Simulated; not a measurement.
What PBEsol and HSE06 cost for CdIn31O48

The system is a supercell of composition CdIn31O48 with a charge of −1 per cell. A relaxation of the atoms at the HSE06 level (80 atoms, 1×1×1 shifted k mesh) needed 57 s, on one NVIDIA GB300 GPU and 8 threads of an Arm Neoverse V2. Every run below took under a minute.

Starting cell: 80 atoms, edges of 10.161 Å, angles of 90°, 13.12 Å³ per atom. Relaxation of the atoms, run with an electronic-structure code. Further output: populations and analysis of states. Settings: plane waves to 420 eV with PAW; a 1×1×1 shifted k mesh; no spin polarisation; symmetry off. HSE06 took 57 s on one NVIDIA GB300 GPU and 8 threads of an Arm Neoverse V2. Result: gap 3.32 eV.

Starting cell: 80 atoms, edges of 10.161 Å, angles of 90°, 13.12 Å³ per atom. Its atoms' positions may differ from those above. Relaxation of the atoms, computed with an electronic-structure code. Further output: populations. Settings: plane waves to 420 eV with PAW; a 1×1×1 shifted k mesh; no spin polarisation; symmetry off. PBEsol took 5.8 s on one NVIDIA GB300 GPU and 8 threads of an Arm Neoverse V2. Result: gap 1.77 eV.

The HSE06 run was launched with:
    dft run in.yaml --threads 8 --pin off --max-ram 118750MiB --runs-dir r --events-out ev --progress --plain --backend cuda --devices 0,

Each time is the wall time of a single run on a host shared with other jobs, which makes it rough. Other jobs may have used the GPU too. The times of the program are those of a development build of December 2026. Gaps lie between the cell's highest filled and lowest empty level on the k mesh. Results belong to these settings; their convergence is not shown here.
